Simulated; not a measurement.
# The cost of calculations on CH2F2MgO

CH2F2MgO (SMILES F[CH]1[OH+][Mg-]1[F]) has 7 atoms, and is taken here as neutral and with spin multiplicity 1. A run at the r²SCAN-D4/def2-SVP level (84 basis functions) finished in 1.9 s, on 1 thread of an Intel Xeon Platinum 8375C (Ice Lake). Every run below took under ten seconds.

Neighbour distances include: Mg–F 1.70 Å, Mg–O 2.18 Å, Mg–C 2.02 Å, C–F 1.38 Å. Single points, computed with an electronic-structure code. Each one ran with 1 thread of an Intel Xeon Platinum 8375C (Ice Lake).
- r²SCAN-D4 (def2-SVP, 84 functions; no search from other starts): 1.9 s; energy −513.82999 hartree
- HF (STO-3G, 31 functions): 0.18 s; energy −505.59801 hartree

No ratio is drawn from the two times, since the runs differ in settings.

The r²SCAN-D4/def2-SVP run was launched with `dft run input.yaml --threads 1 --pin off --max-ram 2610MiB --events-out events.jsonl --progress --plain --runs-dir runs`.

Times are wall-clock times, each measured once on a host shared with other jobs, which makes it rough. The times of the program are those of a development build of December 2026. Unless noted, its times include a search for a lower state from other starts. The results hold for the settings shown, and need not be converged.
